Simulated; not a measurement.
# The cost of calculations on C4K

C4K has 5 atoms, and is taken here with a charge of +1 and with spin multiplicity 3, which need not be its ground state. A run at the PBE0-D4/def2-TZVP level (157 basis functions) needed 9.0 s, on 2 threads of an Arm Neoverse V2.

Neighbour distances: K–C 2.82 to 3.07 Å, C–C 1.29 to 1.34 Å. Single points, computed with an electronic-structure code. Settings: def2-TZVP (157 functions); unrestricted; no search from other starts. Each one ran with 2 threads of an Arm Neoverse V2.

| Method | Energy (hartree) | Wall time | Notes |
| --- | --- | --- | --- |
| PBE-D4 | −751.47080 | 4.2 s | started from an earlier run |
| r²SCAN-D4 | −751.75680 | 19 s | started from an earlier run |
| PBE0-D4 | −751.51467 | 9.0 s |  |

No ratio to PBE-D4 is drawn for r²SCAN-D4 or PBE0-D4, because of different settings or a start from an earlier run.

The PBE0-D4 run was launched with `dft run in.yaml --threads 2 --pin off --events-out ev --progress --plain --max-ram 4352MiB`.

Times are wall-clock times, each measured once on a shared host, where other jobs can slow it. The times of the program are those of a development build of December 2026. Results belong to these settings; their convergence is not shown here.
